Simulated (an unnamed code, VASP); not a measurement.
What PBE and PBE0 cost for KCrO2

The system is a crystal of composition KCrO2. A run at the PBE0 level (4 atoms, 3×3×3 k mesh) finished in 60 min in VASP, with 1 MPI rank on an Intel Xeon.

Starting cell: 4 atoms, space group R-3m, edges of 6.218 Å, angles of 28.3°, 11.97 Å³ per atom. Relaxations of cell and atoms, run with the unnamed code. Settings: a 12×12×12 k mesh.

Method  Basis        Relaxed volume (Å³/atom)  Gap (eV)  Net moment (μB)  Hardware                   Notes
PBE     PAW, 420 eV  11.53                     none      –                1 thread, Arm Neoverse V2  no spin polarisation
r²SCAN  PAW, 500 eV  12.01                     2.26      3.00             1 thread, Arm Neoverse V1  spin-polarised; also populations and fields on a grid

Another cell: 4 atoms, space group R-3m, edges of 6.266 Å, angles of 28.3°, 12.25 Å³ per atom. Single point with forces, stress, populations and fields on a grid, run with VASP 6.6.1. Settings: plane waves to 520 eV with PAW (Cr_pv, K_sv, O); a 3×3×3 k mesh; spin-polarised. PBE0 took 60 min with 1 MPI rank on an Intel Xeon. Result: gap 5.61 eV, pressure −3.2 GPa, largest force 0.477 eV/Å, net moment 3.00 μB.

The time of PBE0 includes a first step with PBE, which took 50 s.

Each step of the PBE0 run was launched with:
    mpirun -np 1 vasp_std > vasp.out

Times are wall-clock times, each measured once on a shared host, where other jobs can slow it. Gaps are read on the k mesh, which can miss the band edges. The 3×3×3 mesh is coarse, and a denser one would cost more. Some runs may not have reached the lowest state. The results hold for the settings shown, and need not be converged.
